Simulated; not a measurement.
# What PBE and full CI cost for CNa

CNa has 2 atoms, and is taken here with a charge of +1 and with spin multiplicity 5, which need not be its ground state. A run at the full CI/cc-pVTZ level (64 basis functions) finished in 10 s, on 1 thread of an Arm Neoverse V2. Every run below took under a minute.

Neighbour distances: Na–C 2.23 Å. Single points, computed with an electronic-structure code.

| Method | Basis | Energy (hartree) | Correlation energy (hartree) | Wall time | Hardware | Notes |
| --- | --- | --- | --- | --- | --- | --- |
| PBE | cc-pVTZ (64 functions) | −199.60630 | – | 1.5 s | 1 thread, Arm Neoverse V2 | unrestricted |
| revPBE | cc-pVTZ (64 functions) | −199.72962 | – | 1.4 s | 1 thread, Arm Neoverse V2 | unrestricted |
| r²SCAN | cc-pVTZ (64 functions) | −199.75449 | – | 2.5 s | 1 thread, Arm Neoverse V2 | unrestricted |
| HF | cc-pVTZ (64 functions) | −199.26410 | – | 0.21 s | 1 thread, Arm Neoverse V2 | unrestricted |
| B3LYP | cc-pVTZ (64 functions) | −199.77854 | – | 1.6 s | 1 thread, Arm Neoverse V2 | unrestricted |
| PBE0 | cc-pVTZ (64 functions) | −199.63673 | – | 1.6 s | 1 thread, Arm Neoverse V2 | unrestricted |
| ωB97M-V | cc-pVTZ (64 functions) | −199.74500 | – | 5.5 s | 1 thread, Arm Neoverse V2 | unrestricted |
| B2PLYP | cc-pVTZ (64 functions) | −199.62534 | – | 1.7 s | 1 thread, Arm Neoverse V2 | 6 frozen orbitals; unrestricted |
| RPA@PBE | cc-pVTZ (64 functions) | −199.35070 | −0.09421 | 1.6 s | 1 thread, Arm Neoverse V2 | 6 frozen orbitals; unrestricted |
| CCSD(T) | cc-pVTZ (64 functions) | −199.29775 | −0.03363 | 0.60 s | 1 thread, Arm Neoverse V2 | 6 frozen orbitals; unrestricted |
| CCSD(T) | def2-QZVPP (115 functions) | −199.30310 | −0.03521 | 1.1 s | 4 threads, Arm Neoverse V2 | 6 frozen orbitals; unrestricted |
| CCSDT(Q) | cc-pVTZ (64 functions) | −199.29784 | −0.03372 | 9.0 s | 1 thread, Arm Neoverse V2 | 6 frozen orbitals; unrestricted |
| full CI | cc-pVTZ (64 functions) | −199.29778 | – | 10 s | 1 thread, Arm Neoverse V2 | 6 frozen orbitals; restricted open-shell |

No ratio to PBE/cc-pVTZ is drawn for the higher levels, because of different hardware or settings or searches for a lower state.

The full CI/cc-pVTZ run was launched with `dft run in.yaml --threads 1 --pin off --events-out ev --progress --plain --max-ram 2393MiB`.

Times are wall-clock times, each measured once on a host shared with other jobs, which makes it rough. The program was a development build of December 2026, and later builds may differ in speed. Unless noted, its times include a search for a lower state from other starts. Results belong to these settings; their convergence is not shown here.
